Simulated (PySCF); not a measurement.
# Timings for CO3Tm: TPSS and B3LYP

CO3Tm has 5 atoms, and is taken here as neutral and with spin multiplicity 1. A run at the B3LYP level (87 basis functions) needed 2.5 s in PySCF, on 2 threads of an Intel Xeon 6975P-C (Granite Rapids), building on an earlier run. Every run below took under ten seconds.

Neighbour distances: Tm–O 2.15 Å, Tm–C 2.60 Å, C–O 1.21 to 1.35 Å. Single points with forces, run with PySCF 2.14.0. Settings: Tm lcecp-0-SVP with ECP59, O def2-SVP, C def2-SVP (87 functions); density fitting; 13 f electrons in the core, outside the multiplicity; started from an earlier run. Each run used 2 threads of an Intel Xeon 6975P-C (Granite Rapids).
- TPSS: 4.3 s; energy −296.16724 hartree, HOMO–LUMO gap 1.19 eV, dipole 12.65 D
- B3LYP: 2.5 s; energy −296.13611 hartree, HOMO–LUMO gap 2.46 eV, dipole 13.13 D

No ratio is drawn from the two times, because of a start from an earlier run.

The B3LYP run was launched with `OMP_NUM_THREADS=2 python run.py`.

Each time is the wall time of a single run on a host shared with other jobs, which makes it rough. The results hold for the settings shown, and need not be converged.
